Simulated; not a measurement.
# C3H7AlO2 at 8 levels of theory: results, times and hardware

C3H7AlO2 has 13 atoms, and is taken here as neutral and with spin multiplicity 1. A run at the CCSD(T)/def2-TZVPP level (295 basis functions) took 12 min, on 4 threads of an Arm Neoverse V2.

Neighbour distances include: Al–C 2.04 to 2.39 Å, C–O 1.35 to 1.38 Å, C–C 1.38 to 1.45 Å, Al–H 1.59 Å. Single points, computed with an electronic-structure code. Each one ran with 4 threads of an Arm Neoverse V2.

| Method | Basis | Energy (hartree) | Correlation energy (hartree) | HOMO–LUMO gap (eV) | Dipole (D) | Wall time | Notes |
| --- | --- | --- | --- | --- | --- | --- | --- |
| PBE-D4 | def2-TZVPP (295 functions) | −511.04334 | – | 4.21 | 0.88 | 2.8 s | also forces |
| r²SCAN-D4 | def2-TZVPP (295 functions) | −511.31852 | – | 4.59 | 0.90 | 5.5 s | also forces |
| PBE0-D4 | def2-TZVPP (295 functions) | −511.07632 | – | 6.22 | – | 3.4 s |  |
| ωB97M-V | def2-TZVPP (295 functions) | −511.36643 | – | 10.03 | 0.84 | 13 s | also forces |
| ωB97X-V | def2-TZVPP (295 functions) | −511.35940 | – | 10.47 | – | 9.0 s |  |
| B2PLYP | def2-TZVPP (295 functions) | −511.15825 | – | – | – | 6.5 s | 10 frozen orbitals |
| MP2 | def2-QZVPP (565 functions) | −510.54426 | −1.13859 | – | – | 29 s | 10 frozen orbitals |
| CCSD(T) | def2-TZVPP (295 functions) | −510.53031 | −1.14386 | – | – | 12 min | 10 frozen orbitals |

At the same numerical settings on the same kind of machine, r²SCAN-D4/def2-TZVPP took about 2.0 times as long as PBE-D4/def2-TZVPP, and ωB97M-V/def2-TZVPP about 4.5 times. No ratio to PBE-D4/def2-TZVPP is drawn for the other higher levels, since the runs differ in settings.

The CCSD(T)/def2-TZVPP run was launched with `dft run in.yaml --threads 4 --pin off --events-out ev --progress --plain --max-ram 10444MiB`.

Times are wall-clock times, each measured once on a host shared with other jobs, which makes it rough. The times of the program are those of a development build of December 2026. Unless noted, its times include a search for a lower state from other starts. The results hold for the settings shown, and need not be converged.
